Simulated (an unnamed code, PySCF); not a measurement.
# What revPBE and PBE0 cost for C3H12Si2

C3H12Si2 (SMILES CCC[SiH2][SiH3]) has 17 atoms, and is taken here as neutral and with spin multiplicity 1. An NMR calculation at the PBE0/pcSseg-1 level (159 basis functions) finished in 19 s in PySCF, on 1 thread of an Intel Xeon at 2.6 GHz.

Neighbour distances include: Si–Si 2.31 Å, Si–C 1.91 Å, C–C 1.53 Å, Si–H 1.47 Å. NMR calculations with field gradients, computed with PySCF 2.14.0 (with in-house routines). Settings: pcSseg-1 (159 functions); density fitting. Hardware for each run: 1 thread of an Intel Xeon at 2.6 GHz.
- revPBE: 47 s; mean C shielding 160.2 ppm, mean H shielding 29.59 ppm, HOMO–LUMO gap 6.36 eV
- PBE0: 19 s; mean C shielding 166.0 ppm, mean H shielding 29.59 ppm, HOMO–LUMO gap 8.30 eV

No ratio is drawn from the two times, since the runs differ in settings.

Another geometry was used too. Neighbour distances include: Si–Si 2.31 Å, Si–C 1.91 Å, C–C 1.52 to 1.53 Å, Si–H 1.47 Å. Single point, run with the unnamed code. Settings: def2-SVP (138 functions); no search from other starts. r²SCAN-D4 result: energy −700.11564 hartree.

The r²SCAN-D4/def2-SVP run was launched with `dft run input.yaml --threads 2 --pin off --max-ram 4350MiB --events-out events.jsonl --progress --plain --runs-dir runs`.

Times are wall-clock times, each measured once on a shared host, where other jobs can slow it. The results hold for the settings shown, and need not be converged.
